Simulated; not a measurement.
# SnN2F: results and run times by method

SnN2F (SMILES [N-]=[N][Sn][F]) has 4 atoms, and is taken here with a charge of −1 and with spin multiplicity 1. A run at the CCSD(T)/def2-SVPD level (95 basis functions) needed 14 s, on 1 thread of an Arm Neoverse V2. Every run below took under a minute.

Neighbour distances: Sn–F 2.09 Å, Sn–N 2.29 Å, N–N 1.14 Å. Single points, computed with an electronic-structure code. Settings: core potential. Hardware for each run: 1 thread of an Arm Neoverse V2.
- PBE0 (def2-TZVPD, 170 functions; also forces): 5.1 s; energy −423.59057 hartree, HOMO–LUMO gap 2.21 eV
- MP2 (def2-TZVPPD, 170 functions; 7 frozen orbitals): 6.6 s; energy −422.78791 hartree, correlation energy −0.97634 hartree
- CCSD(T) (def2-SVPD, 95 functions; 7 frozen orbitals): 14 s; energy −422.24362 hartree, correlation energy −0.69137 hartree

No ratio to PBE0/def2-TZVPD is drawn for MP2/def2-TZVPPD or CCSD(T)/def2-SVPD, since the runs differ in settings. The highest filled level lies above zero in at least one run, where the extra charge is then held only by the finite basis.

Another geometry was used too. Neighbour distances: Sn–F 2.24 Å, Sn–N 1.98 Å, N–N 1.18 Å. Single point, run with an electronic-structure code. Settings: def2-SVPD (95 functions); no search from other starts; core potential. r²SCAN-D4 took 1.9 s on 1 thread of an Arm Neoverse V2. Result: energy −423.52230 hartree.

The CCSD(T)/def2-SVPD run was launched with `dft run input.yaml --threads 1 --pin off --max-ram 2610MiB --events-out events.jsonl --progress --plain --runs-dir runs`.

Times are wall-clock times, each measured once on a host shared with other jobs, which makes it rough. The times of the program are those of a development build of December 2026. Unless noted, its times include a search for a lower state from other starts. Results belong to these settings; their convergence is not shown here.
